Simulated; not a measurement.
C2H6AlFSi: results and run times by method

C2H6AlFSi (SMILES [F][AlH][SiH]1CC1) has 11 atoms, and is taken here as neutral and with spin multiplicity 1. A run at the r²SCAN-D4/def2-SVP level (108 basis functions) took 2.7 s, on 2 threads of an Arm Neoverse V2. Every run below took under ten seconds.

Neighbour distances include: Al–Si 2.39 Å, Al–F 1.65 Å, Si–C 1.91 Å, C–C 1.51 Å. Single points, run with an electronic-structure code. Hardware for each run: 2 threads of an Arm Neoverse V2.

Method     Basis                     Energy (hartree)  Wall time  Notes
r²SCAN-D4  def2-SVP (108 functions)  −711.16872        2.7 s      no search from other starts
HF         STO-3G (39 functions)     −700.95691        0.32 s

No cost ratio is given, since the runs differ in settings.

The r²SCAN-D4/def2-SVP run was launched with:
    dft run input.yaml --threads 2 --pin off --max-ram 4350MiB --events-out events.jsonl --progress --plain --runs-dir runs

Times are wall-clock times, each measured once on a host shared with other jobs, which makes it rough. The times of the program are those of a development build of December 2026. Unless noted, its times include a search for a lower state from other starts. The results hold for the settings shown, and need not be converged.
